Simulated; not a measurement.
# The cost of calculations on CH5ClN2Si

CH5ClN2Si (SMILES N[Si]1(Cl)CN1) has 10 atoms, and is taken here as neutral and with spin multiplicity 1. A run at the CCSD(T)/def2-TZVPP level (247 basis functions) finished in 88 s, on 4 threads of an Intel Xeon Platinum 8259CL (Cascade Lake).

Neighbour distances include: Si–Cl 2.05 Å, Si–N 1.67 to 1.68 Å, Si–C 1.82 Å, C–N 1.52 Å. Single points, run with an electronic-structure code. Hardware for each run: 4 threads of an Intel Xeon Platinum 8259CL (Cascade Lake).

| Method | Basis | Energy (hartree) | Correlation energy (hartree) | HOMO–LUMO gap (eV) | Dipole (D) | Wall time | Notes |
| --- | --- | --- | --- | --- | --- | --- | --- |
| BLYP-D4 | def2-TZVPP (247 functions) | −900.41694 | – | 5.06 | – | 3.0 s |  |
| revPBE-D4 | def2-TZVPP (247 functions) | −900.29453 | – | 5.19 | – | 3.0 s |  |
| B97M-V | def2-TZVPP (247 functions) | −900.25448 | – | 5.76 | – | 9.5 s |  |
| r²SCAN-D4 | def2-TZVPP (247 functions) | −900.32608 | – | 5.92 | 1.32 | 6.0 s | also forces |
| HF | ANO-RCC-VTZP (228 functions) | −900.36039 | – | – | – | 4.5 s |  |
| HSE06-D4 | def2-TZVPP (247 functions) | −900.00130 | – | 6.62 | – | 4.3 s |  |
| PBE0-D4 | def2-TZVPP (247 functions) | −900.02386 | – | 7.40 | – | 4.7 s |  |
| r²SCAN0-D4 | def2-TZVPP (247 functions) | −900.30104 | – | 7.91 | – | 4.7 s |  |
| B2PLYP | def2-TZVPP (247 functions) | −900.09080 | – | – | – | 5.5 s | 13 frozen orbitals |
| MP2 | x2c-TZVPPall (247 functions) | −901.23383 | −0.89111 | – | – | 3.9 s | 13 frozen orbitals; density fitting; also forces |
| RPA@PBE | def2-TZVPP (247 functions) | −899.64085 | −1.43885 | – | – | 6.5 s | 13 frozen orbitals |
| CCSD(T) | def2-TZVPP (247 functions) | −899.22904 | −0.97103 | – | – | 88 s | 13 frozen orbitals |

On like hardware and at like settings, B2PLYP/def2-TZVPP took about 1.8 times as long as BLYP-D4/def2-TZVPP, RPA@PBE/def2-TZVPP about 2.2 times and CCSD(T)/def2-TZVPP about 29 times. No ratio to BLYP-D4/def2-TZVPP is drawn for r²SCAN-D4/def2-TZVPP or MP2/x2c-TZVPPall, since the runs differ in settings.

The CCSD(T)/def2-TZVPP run was launched with `dft run in.yaml --threads 4 --pin off --events-out ev --progress --plain --max-ram 10444MiB`.

Each time is the wall time of a single run on a host shared with other jobs, which makes it rough. The times of the program are those of a development build of December 2026. Unless noted, its times include a search for a lower state from other starts. Results belong to these settings; their convergence is not shown here.
